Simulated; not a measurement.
# The cost of calculations on TaHCl2

The system is a crystal of composition TaHCl2. A run at the r²SCAN level (4 atoms, 12×6×6 k mesh) needed 79 s, on 1 thread of an Arm Neoverse N1. Every run below took under five minutes.

Starting cell: 4 atoms, space group Amm2, edges of 3.064, 5.443 and 5.443 Å, angles of 75.6°, 90° and 90°, 21.99 Å³ per atom. Relaxation of cell and atoms, run with an electronic-structure code. Settings: plane waves to 420 eV with PAW; a 6×4×4 k mesh; no spin polarisation. PBE took 67 s on 1 thread of an Arm Neoverse N1. Result: relaxed volume 27.98 Å³/atom, no gap.

Another cell: 4 atoms, space group Amm2, edges of 3.050, 6.368 and 6.368 Å, angles of 73.2°, 90° and 90°, 29.60 Å³ per atom. Single point with forces and stress, run with an electronic-structure code. Settings: plane waves to 500 eV with PAW; a 12×6×6 k mesh; no spin polarisation. r²SCAN took 79 s on 1 thread of an Arm Neoverse N1. Result: gap 0.14 eV, pressure −0.5 GPa, largest force 0.145 eV/Å.

The r²SCAN run was launched with `dft run input.yaml --threads 1 --pin off --max-ram 2560MiB --backend cpu --events-out ev --progress --plain --runs-dir out`.

Times are wall-clock times, each measured once on a shared host, where other jobs can slow it. The times of the program are those of a development build of December 2026. Gaps are read on the k mesh, which can miss the band edges. The results hold for the settings shown, and need not be converged.
